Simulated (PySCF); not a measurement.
# What CAM-B3LYP and PBE0 cost for GeH4OF

GeH4OF has 7 atoms, and is taken here with a charge of −1 and with spin multiplicity 1. An NMR calculation at the PBE0/aug-pcSseg-2 level (275 basis functions) took 44 s in PySCF, on 1 thread of an Arm Neoverse V1.

Neighbour distances: Ge–F 1.99 Å, Ge–O 1.82 Å, Ge–H 1.56 to 1.62 Å, O–H 0.96 Å. TDDFT calculation with polarisability, run with PySCF 2.14.0 (with in-house routines). Settings: def2-TZVPD (170 functions); density fitting. CAM-B3LYP (6 singlets and 2 triplets) took 22 s on 1 thread of an Arm Neoverse V1. Result: lowest singlet excitation 5.67 eV, HOMO–LUMO gap 8.37 eV.

The geometry is the same as above. NMR calculation with field gradients, run with PySCF 2.14.0 (with in-house routines). Settings: aug-pcSseg-2 (275 functions); density fitting. PBE0 took 44 s on 1 thread of an Arm Neoverse V1. Result: mean H shielding 27.15 ppm, HOMO–LUMO gap 5.21 eV.

Times are wall-clock times, each measured once on a host shared with other jobs, which makes it rough. Results belong to these settings; their convergence is not shown here.
